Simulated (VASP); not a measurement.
# How long does r²SCAN take for In6As6?

The system is a supercell of composition In6As6. A run at the r²SCAN level (12 atoms, 9×9×2 k mesh) needed 35 min in VASP, with 1 MPI rank on an AMD EPYC (Zen 5).

Cell: 12 atoms, edges of 4.319, 4.319 and 21.159 Å, angles of 90°, 90° and 120°, 28.48 Å³ per atom. Single point with forces and stress, run with VASP 6.6.1. Settings: plane waves to 440 eV with PAW (As, In_d); a 9×9×2 k mesh; no spin polarisation. r²SCAN took 35 min with 1 MPI rank on an AMD EPYC (Zen 5). Result: gap 0.08 eV, pressure 0.0 GPa.

The time of r²SCAN includes a first step with PBE, which took 5.8 min.

Another structure of this composition: 12 atoms, edges of 4.375, 4.375 and 21.431 Å, angles of 90°, 90° and 120°, 29.60 Å³ per atom. Single point with forces, stress and fields on a grid, computed with VASP 6.6.1. Settings: plane waves to 400 eV with PAW (As, In_d); a 9×9×2 k mesh; no spin polarisation. PBE took 5.7 min with 1 MPI rank on an AMD EPYC (Zen 5). Result: no gap, pressure 0.0 GPa.

Each step of the r²SCAN run was launched with `mpirun -np 1 vasp_std > vasp.out`.

Times are wall-clock times, each measured once on a shared host, where other jobs can slow it. Gaps lie between the cell's highest filled and lowest empty level on the k mesh. Results belong to these settings; their convergence is not shown here.
